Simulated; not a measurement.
# C2H2BO: results and run times by method

C2H2BO has 6 atoms, and is taken here as neutral and with spin multiplicity 2. A run at the CCSD(T)/def2-TZVPP level (152 basis functions) took 1.7 min, on 2 threads of an Arm Neoverse V1.

Neighbour distances: C–O 1.29 to 1.32 Å, B–C 1.34 Å, C–H 1.08 Å. Single points, computed with an electronic-structure code. Settings: def2-TZVPP (152 functions); unrestricted. Each run used 2 threads of an Arm Neoverse V1.
- PBE-D4: 7.0 s; energy −177.08176 hartree
- r²SCAN-D4: 17 s; energy −177.19794 hartree
- B3LYP-D4: 22 s; energy −177.30118 hartree
- PBE0-D4: 13 s; energy −177.08053 hartree
- ωB97M-V: 55 s; energy −177.21564 hartree
- CCSD(T) (4 frozen orbitals): 1.7 min; energy −176.90856 hartree, correlation energy −0.62457 hartree

No ratio to PBE-D4 is drawn for the higher levels, because of different settings or searches for a lower state. ⟨S²⟩ of the unrestricted determinant reaches 1.79, against 0.75 for a pure spin state. The T1 diagnostic reaches 0.046, so coupled cluster is less dependable here than usual.

The CCSD(T) run was launched with `dft run in.yaml --threads 2 --pin off --events-out ev --progress --plain --max-ram 4352MiB`.

Each time is the wall time of a single run on a shared host, where other jobs can slow it. The times of the program are those of a development build of December 2026. Unless noted, its times include a search for a lower state from other starts. Results belong to these settings; their convergence is not shown here.
